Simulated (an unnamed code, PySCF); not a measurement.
# The cost of calculations on GeH3OCl

GeH3OCl (SMILES [OH][GeH2][Cl]) has 6 atoms, and is taken here as neutral and with spin multiplicity 1. A run at the CCSD(T)/def2-TZVPP level (163 basis functions) took 1.9 min in the unnamed code, on 8 threads of an Arm Neoverse N1. Every run below took under five minutes.

Neighbour distances: Ge–Cl 2.22 Å, Ge–O 1.81 Å, Ge–H 1.57 to 1.58 Å, O–H 0.98 Å. The geometry need not be a minimum. Single points with forces, computed with the unnamed code. Settings: def2-TZVPP (163 functions). Each run used 8 threads of an Arm Neoverse N1.

| Method | Energy (hartree) | Correlation energy (hartree) | HOMO–LUMO gap (eV) | Dipole (D) | Wall time | Notes |
| --- | --- | --- | --- | --- | --- | --- |
| PBE-D4 | −2613.75681 | – | – | 1.56 | 1.1 s |  |
| r²SCAN-D4 | −2614.26343 | – | – | 1.63 | 2.3 s |  |
| PBE0-D4 | −2613.84652 | – | 8.17 | 1.65 | 1.5 s |  |
| ωB97M-V | −2614.17105 | – | – | 1.66 | 4.4 s |  |
| ωB97X-V | −2614.05420 | – | – | 1.70 | 3.8 s |  |
| CCSD(T) | −2612.32683 | −0.73926 | – | – | 1.9 min | 15 frozen orbitals |

With matching settings and hardware, r²SCAN-D4 took about 2.2 times as long as PBE-D4, ωB97M-V about 4.2 times and CCSD(T) about 110 times.

Another geometry was used too. Neighbour distances: Ge–Cl 2.16 Å, Ge–O 1.75 Å, Ge–H 1.51 to 1.52 Å, O–H 0.94 Å. Single points, run with PySCF 2.14.0. Each one ran with 1 thread of an Intel Xeon at 2.7 GHz.

| Method | Basis | Energy (hartree) | HOMO–LUMO gap (eV) | Dipole (D) |
| --- | --- | --- | --- | --- |
| M06-HF-D3(0) | Sapporo-DZP (74 functions) | −2614.30405 | 13.60 | 1.52 |
| G₀W₀@BHLYP | pcSseg-1 (97 functions) | – | 13.97 | – |

The GW gap is that between quasiparticle levels.

The CCSD(T)/def2-TZVPP run was launched with `dft run in.yaml --threads 8 --pin off --events-out ev --progress --plain --max-ram 10444MiB`.

Each time is the wall time of a single run on a host shared with other jobs, which makes it rough. The unnamed code was a development build of December 2026, and later builds may differ in speed. Unless noted, its times include a search for a lower state from other starts. The results hold for the settings shown, and need not be converged.
